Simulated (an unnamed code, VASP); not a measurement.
# What PBE and HSE06 cost for HfSnO4

The system is a crystal of composition HfSnO4. A run at the HSE06 level (6 atoms, 4×4×4 k mesh) needed 50 s in the unnamed code, on one NVIDIA H100 GPU and 2 threads of an AMD EPYC 7R13 (Zen 3).

Cell: 6 atoms, space group P4/mmm, edges of 3.583, 3.583 and 5.069 Å, angles of 90°, 10.84 Å³ per atom. Single points with forces, stress and bands on a path, computed with the unnamed code. Settings: no spin polarisation.
- PBE (plane waves to 420 eV with PAW; 8×8×6 mesh; also fields on a grid): 5.1 s on 2 threads of an AMD EPYC 7R13 (Zen 3); gap 0.89 eV, pressure 7.7 GPa, largest force 0.116 eV/Å
- r²SCAN (plane waves to 500 eV with PAW; 8×8×6 mesh; also fields on a grid): 10 s on 2 threads of an AMD EPYC 7R13 (Zen 3); gap 1.44 eV, pressure 0.0 GPa, largest force 0.001 eV/Å
- HSE06 (plane waves to 420 eV with PAW; 4×4×4 mesh; also fields on a grid): 50 s on one NVIDIA H100 GPU and 2 threads of an AMD EPYC 7R13 (Zen 3); gap 2.32 eV, pressure −1.4 GPa, largest force 0.075 eV/Å
- PBE0 (plane waves to 420 eV with PAW; 4×4×4 mesh): 55 s on one NVIDIA H100 GPU and 2 threads of an AMD EPYC 7R13 (Zen 3); gap 3.04 eV, pressure −1.4 GPa, largest force 0.081 eV/Å

No ratio to PBE is drawn for r²SCAN, HSE06 or PBE0, since the runs differ in hardware or settings.

Starting cell: 6 atoms, space group P4/mmm, edges of 3.624, 3.624 and 5.124 Å, angles of 90°, 11.21 Å³ per atom. Relaxations of cell and atoms, run with VASP 6.6.1. Settings: no spin polarisation.
- PBE (plane waves to 600 eV with PAW (Hf_pv, O, Sn_d); 8×8×6 mesh): relaxed volume 11.14 Å³/atom, gap 0.72 eV
- r²SCAN (plane waves to 660 eV with PAW (Hf_pv, O, Sn_d); 6×6×4 mesh): relaxed volume 10.78 Å³/atom, gap 1.46 eV

Each step of the r²SCAN (VASP) run was launched with `mpirun -np 1 vasp_std > vasp.out`.

Each time is the wall time of a single run on a shared host, where other jobs can slow it. Other jobs may have used the GPU too. The unnamed code was a development build of December 2026, and later builds may differ in speed. Gaps are read on the k mesh, which can miss the band edges. The results hold for the settings shown, and need not be converged.
